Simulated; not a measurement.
VSi62C64 at 3 levels of theory: results, times and hardware

The system is a supercell of composition VSi62C64 with a charge of −1 per cell. A run at the HSE06 level (127 atoms, 1×1×1 shifted k mesh) needed 59 s, on one NVIDIA H100 GPU and 4 threads of an AMD EPYC 7R13 (Zen 3), building on an earlier run.

Cell: 127 atoms, edges of 12.388 Å, angles of 60°, 10.58 Å³ per atom. Single points with forces, computed with an electronic-structure code. Settings: no spin polarisation. Each run used one NVIDIA H100 GPU and 4 threads of an AMD EPYC 7R13 (Zen 3).

Method  Basis                         k mesh         Gap (eV)  Largest force (eV/Å)  Wall time  Notes
PBE     PAW (an earlier set), 420 eV  2×2×2 shifted  0.08      0.169                 12 s       started from an earlier run; also populations and analysis of states
r²SCAN  PAW (an earlier set), 500 eV  2×2×2 shifted  0.08      0.333                 5.7 s
HSE06   PAW (an earlier set), 420 eV  1×1×1 shifted  –         0.657                 59 s       started from an earlier run; also populations and analysis of states

No ratio to PBE is drawn for r²SCAN or HSE06, since the runs differ in settings. At one k point in this cell, the results of HSE06 may be off.

Times are wall-clock times, each measured once on a shared host, where other jobs can slow it. Other jobs may have used the GPU too. The times of the program are those of a development build of December 2026. Gaps lie between the cell's highest filled and lowest empty level on the k mesh. Results belong to these settings; their convergence is not shown here.
